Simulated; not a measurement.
# How long does CCSD(T) take for C3H12HfO4Si?

C3H12HfO4Si has 21 atoms, and is taken here as neutral and with spin multiplicity 1. A run at the CCSD(T)/def2-TZVPP level finished in 52 s, on one NVIDIA H100 GPU and 4 threads of an AMD EPYC 7R13 (Zen 3). Every run below took under a minute.

Neighbour distances include: Hf–O 1.93 to 1.97 Å, Si–O 1.65 Å, C–O 1.38 Å, Si–H 1.50 Å. Single points, run with an electronic-structure code. Settings: def2-TZVPP; core potential. Each one ran with one NVIDIA H100 GPU and 4 threads of an AMD EPYC 7R13 (Zen 3).

| Method | Energy (hartree) | Dipole (D) | Wall time | Notes |
| --- | --- | --- | --- | --- |
| PBE-D4 | −759.81018 | 1.85 | 5.7 s | also forces |
| r²SCAN-D4 | −760.20013 | 1.84 | 6.1 s | also forces |
| B3LYP-D4 | −760.50170 | 1.80 | 4.6 s | also forces |
| PBE0-D4 | −759.82141 | 1.79 | 6.1 s | also forces |
| ωB97M-V | −760.15729 | 1.81 | 11 s | also forces |
| PBE-QIDH | −759.59388 | – | 5.7 s |  |
| MP2 | −758.86501 | – | 6.4 s |  |
| CCSD(T) | −758.99332 | – | 52 s |  |

No ratio to PBE-D4 is drawn for the higher levels, because of different settings or a GPU on a shared host.

Each time is the wall time of a single run on a host shared with other jobs, which makes it rough. Other jobs may have used the GPU too. The program was a development build of December 2026, and later builds may differ in speed. Unless noted, its times include a search for a lower state from other starts. The results hold for the settings shown, and need not be converged.
